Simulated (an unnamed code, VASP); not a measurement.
# Si8C8H4O4 at 2 levels of theory: results, times and hardware

The system is a slab of composition Si8C8H4O4. A run at the HSE06 level (24 atoms, 4×3×1 k mesh) needed 16 min in VASP, with 4 MPI ranks on an Intel Xeon Platinum 8488C (Sapphire Rapids).

Cell: 24 atoms, edges of 3.081, 4.357 and 26.283 Å, angles of 90°. Single points with forces, stress and fields on a grid, run with VASP 6.6.1. Settings: plane waves to 520 eV with PAW (C, H, O, Si); no spin polarisation.

| Method | k mesh | Gap (eV) | Largest force (eV/Å) | Wall time | Hardware | Notes |
| --- | --- | --- | --- | --- | --- | --- |
| PBEsol | 6×4×1 | 0.86 | 0.140 | 7.8 min | 1 MPI rank, Intel Xeon |  |
| HSE06 | 4×3×1 | 2.01 | 0.721 | 16 min | 4 MPI ranks, Intel Xeon Platinum 8488C (Sapphire Rapids) | PRECFOCK = Fast |

No ratio is drawn from the two times, since the runs differ in hardware and settings. The time of HSE06 includes a first step with PBE, which took 71 s.

The cell is the same as above. Single point with forces, populations and analysis of states, run with the unnamed code. Settings: plane waves to 420 eV with PAW; a 4×3×1 k mesh; no spin polarisation. HSE06 result: gap 1.99 eV, largest force 0.830 eV/Å.

The forces show that the atoms are well away from equilibrium.

Each step of the HSE06 (VASP) run was launched with `mpirun -np 4 vasp_std > vasp.out`.

Each time is the wall time of a single run on a shared host, where other jobs can slow it. The unnamed code was a development build of December 2026. Gaps lie between the cell's highest filled and lowest empty level on the k mesh. The results hold for the settings shown, and need not be converged.
